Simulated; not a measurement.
# The cost of calculations on C3H3FO3S

C3H3FO3S (SMILES O=C1OC(F)C(S)O1) has 11 atoms, and is taken here as neutral and with spin multiplicity 1. A run at the CCSD(T)/def2-SVP level (131 basis functions) finished in 1.7 min, on 2 threads of an AMD EPYC (Zen 3). Every run below took under five minutes.

Neighbour distances include: C–S 1.83 Å, C–F 1.37 Å, C–O 1.19 to 1.42 Å, C–C 1.54 Å. Single points, computed with an electronic-structure code. Hardware for each run: 2 threads of an AMD EPYC (Zen 3).

| Method | Basis | Energy (hartree) | Correlation energy (hartree) | Wall time | Notes |
| --- | --- | --- | --- | --- | --- |
| MP2 | def2-TZVPP (301 functions) | −838.69499 | −1.58389 | 36 s | 12 frozen orbitals |
| CCSD(T) | def2-SVP (131 functions) | −837.75881 | −1.31930 | 1.7 min | 12 frozen orbitals |

No ratio is drawn from the two times, since the runs differ in settings.

Another geometry was used too. Neighbour distances include: C–S 1.83 Å, C–F 1.36 Å, C–O 1.18 to 1.40 Å, C–C 1.55 Å. Single point, computed with an electronic-structure code. Settings: def2-SVP (131 functions); no search from other starts. r²SCAN-D4 took 6.6 s on 2 threads of an AMD EPYC (Zen 3). Result: energy −839.13923 hartree, HOMO–LUMO gap 6.11 eV.

The CCSD(T)/def2-SVP run was launched with `dft run input.yaml --threads 2 --pin off --max-ram 5220MiB --events-out events.jsonl --progress --plain --runs-dir runs`.

Times are wall-clock times, each measured once on a shared host, where other jobs can slow it. The program was a development build of December 2026, and later builds may differ in speed. Unless noted, its times include a search for a lower state from other starts. The results hold for the settings shown, and need not be converged.
